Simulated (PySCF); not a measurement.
# What B97-2 and PBE0 cost for Si2PNH10O

Si2PNH10O (SMILES N.OP([SiH3])[SiH3]) has 15 atoms, and is taken here as neutral and with spin multiplicity 1. An NMR calculation at the PBE0/pcSseg-1 level (156 basis functions) took 84 s in PySCF, on 1 thread of an Intel Xeon at 2.5 GHz. Every run below took under five minutes.

Neighbour distances include: Si–P 2.24 Å, P–O 1.63 Å, Si–H 1.46 to 1.48 Å, O–H 0.98 Å. No bond of normal length joins Si2PH7O and NH3, which come within 1.78 Å. NMR calculations with field gradients, run with PySCF 2.14.0 (with in-house routines). Settings: density fitting. Each run used 1 thread of an Intel Xeon at 2.5 GHz.

| Method | Basis | Mean H shielding (ppm) | HOMO–LUMO gap (eV) | Wall time |
| --- | --- | --- | --- | --- |
| B97-2 | IGLO-II (209 functions) | 28.72 | 5.90 | 2.1 min |
| PBE0 | pcSseg-1 (156 functions) | 28.32 | 6.16 | 84 s |

No ratio is drawn from the two times, since the runs differ in settings.

Each time is the wall time of a single run on a host shared with other jobs, which makes it rough. Results belong to these settings; their convergence is not shown here.
